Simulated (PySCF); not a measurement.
# What mPW1PW91 and PBE0 cost for C6H13GeN

C6H13GeN (SMILES C[NH][GeH]1[CH2]C=C(C)[CH2]1) has 21 atoms, and is taken here as neutral and with spin multiplicity 1. An NMR calculation at the PBE0/pcSseg-1 level (225 basis functions) needed 38 s in PySCF, on 1 thread of an Arm Neoverse V2. Every run below took under a minute.

Neighbour distances include: Ge–N 1.83 Å, Ge–C 1.96 to 1.97 Å, C–N 1.44 Å, C–C 1.35 to 1.51 Å. NMR calculations, computed with PySCF 2.14.0 (with in-house routines). Settings: pcSseg-1 (225 functions); density fitting. Each one ran with 1 thread of an Arm Neoverse V2.

| Method | Mean C shielding (ppm) | Mean H shielding (ppm) | HOMO–LUMO gap (eV) | Wall time | Notes |
| --- | --- | --- | --- | --- | --- |
| PBE0 | 120.1 | 29.01 | 6.92 | 38 s | also field gradients |
| mPW1PW91 | 119.1 | 29.07 | 6.94 | 35 s |  |

No ratio is drawn from the two times, since the runs differ in settings.

Each time is the wall time of a single run on a host shared with other jobs, which makes it rough. The results hold for the settings shown, and need not be converged.
